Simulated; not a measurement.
# C3H5AlS at 8 levels of theory: results, times and hardware

C3H5AlS (SMILES CSC#[C][AlH2]) has 10 atoms, and is taken here as neutral and with spin multiplicity 1. A run at the CCSD(T)/def2-TZVPP level (247 basis functions) took 84 s, on 4 threads of an Arm Neoverse V1.

Neighbour distances include: C–S 1.66 to 1.81 Å, Al–C 1.89 Å, C–C 1.22 Å, Al–H 1.58 Å. Single points, run with an electronic-structure code. Each run used 4 threads of an Arm Neoverse V1.

| Method | Basis | Energy (hartree) | Correlation energy (hartree) | HOMO–LUMO gap (eV) | Dipole (D) | Wall time | Notes |
| --- | --- | --- | --- | --- | --- | --- | --- |
| PBE-D4 | def2-TZVPP (247 functions) | −757.48497 | – | 3.31 | 2.41 | 2.2 s | also forces |
| r²SCAN-D4 | def2-TZVPP (247 functions) | −757.82044 | – | 3.77 | 2.43 | 4.2 s | also forces |
| B3LYP-D4 | def2-TZVPP (247 functions) | −758.00691 | – | 4.66 | 2.24 | 4.2 s | also forces |
| PBE0-D4 | def2-TZVPP (247 functions) | −757.54914 | – | 5.06 | – | 2.7 s |  |
| ωB97X-V | def2-TZVPP (247 functions) | −757.80707 | – | 9.08 | – | 7.0 s |  |
| B2PLYP | def2-TZVPP (247 functions) | −757.59810 | – | – | – | 4.8 s | 13 frozen orbitals |
| MP2 | def2-QZVPP (461 functions) | −756.76788 | −0.77638 | – | – | 17 s | 13 frozen orbitals |
| CCSD(T) | def2-TZVPP (247 functions) | −756.77406 | −0.80571 | – | – | 84 s | 13 frozen orbitals |

With matching settings and hardware, r²SCAN-D4/def2-TZVPP took about 1.9 times as long as PBE-D4/def2-TZVPP, and B3LYP-D4/def2-TZVPP about 1.8 times. No ratio to PBE-D4/def2-TZVPP is drawn for the other higher levels, since the runs differ in settings.

The CCSD(T)/def2-TZVPP run was launched with `dft run in.yaml --threads 4 --pin off --events-out ev --progress --plain --max-ram 10444MiB`.

Times are wall-clock times, each measured once on a shared host, where other jobs can slow it. The times of the program are those of a development build of December 2026. Unless noted, its times include a search for a lower state from other starts. Results belong to these settings; their convergence is not shown here.
